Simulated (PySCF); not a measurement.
# C3H11B2N: results and run times by method

C3H11B2N (SMILES CBNB(C)C) has 17 atoms, and is taken here as neutral and with spin multiplicity 1. An NMR calculation at the PBE0/aug-pcSseg-1 level (255 basis functions) took 22 s in PySCF, on 1 thread of an AMD EPYC 9R45 (Zen 5).

Neighbour distances include: B–N 1.41 to 1.42 Å, B–C 1.58 to 1.59 Å, N–H 1.01 Å, C–H 1.09 Å. NMR calculations, run with PySCF 2.14.0 (with in-house routines). Settings: density fitting. Each one ran with 1 thread of an AMD EPYC 9R45 (Zen 5).

| Method | Basis | Mean C shielding (ppm) | Mean H shielding (ppm) | HOMO–LUMO gap (eV) | Wall time | Notes |
| --- | --- | --- | --- | --- | --- | --- |
| PBE0 | aug-pcSseg-1 (255 functions) | 178.8 | 29.94 | 7.89 | 22 s | continuum solvent, methanol |
| mPW1PW91 | 3-21G (76 functions) | 197.8 | 31.38 | 8.13 | 7.3 s |  |

No ratio is drawn from the two times, since the runs differ in settings.

Times are wall-clock times, each measured once on a host shared with other jobs, which makes it rough. Results belong to these settings; their convergence is not shown here.
